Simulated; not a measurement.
How long does HSE06 take for BeCdTe2?

The system is a crystal of composition BeCdTe2. A run at the HSE06 level (8 atoms, 4×4×4 k mesh) took 96 s, on one NVIDIA H100 GPU and 2 threads of an AMD EPYC 7R13 (Zen 3). Every run below took under five minutes.

Cell: 8 atoms, space group I-42d, edges of 7.357 Å, angles of 130.4°, 130.4° and 72.7°, 28.18 Å³ per atom. Single points with forces, stress and bands on a path, computed with an electronic-structure code. Settings: no spin polarisation.

Method  Basis        k mesh  Gap (eV)  Pressure (GPa)  Largest force (eV/Å)  Wall time  Hardware
PBE     PAW, 420 eV  6×6×6   1.80      0.7             0.115                 33 s       2 threads, AMD EPYC 7R13 (Zen 3)
r²SCAN  PAW, 500 eV  6×6×6   2.32      0.0             0.000                 30 s       2 threads, AMD EPYC 7R13 (Zen 3)
HSE06   PAW, 420 eV  4×4×4   2.67      −0.3            0.050                 96 s       1 × NVIDIA H100 + 2 threads, AMD EPYC 7R13 (Zen 3)
PBE0    PAW, 420 eV  4×4×4   3.29      −0.4            0.034                 1.8 min    1 × NVIDIA H100 + 2 threads, AMD EPYC 7R13 (Zen 3)

No ratio to PBE is drawn for r²SCAN, HSE06 or PBE0, since the runs differ in hardware or settings.

Starting cell: 8 atoms, space group I-42d, edges of 7.391 Å, angles of 130.4°, 130.4° and 72.8°, 28.59 Å³ per atom. Relaxation of cell and atoms, computed with an electronic-structure code. Settings: plane waves to 500 eV with PAW; a 6×6×6 k mesh; no spin polarisation. r²SCAN took 2.1 min on 2 threads of an AMD EPYC 7R13 (Zen 3). Result: relaxed volume 28.18 Å³/atom, gap 2.32 eV.

The r²SCAN (relaxation) run was launched with:
    dft run input.yaml --threads 2 --pin off --max-ram 18432MiB --backend cpu --events-out ev --progress --plain --runs-dir out

Each time is the wall time of a single run on a shared host, where other jobs can slow it. Other jobs may have used the GPU too. The times of the program are those of a development build of December 2026. Gaps are read on the k mesh, which can miss the band edges. Results belong to these settings; their convergence is not shown here.
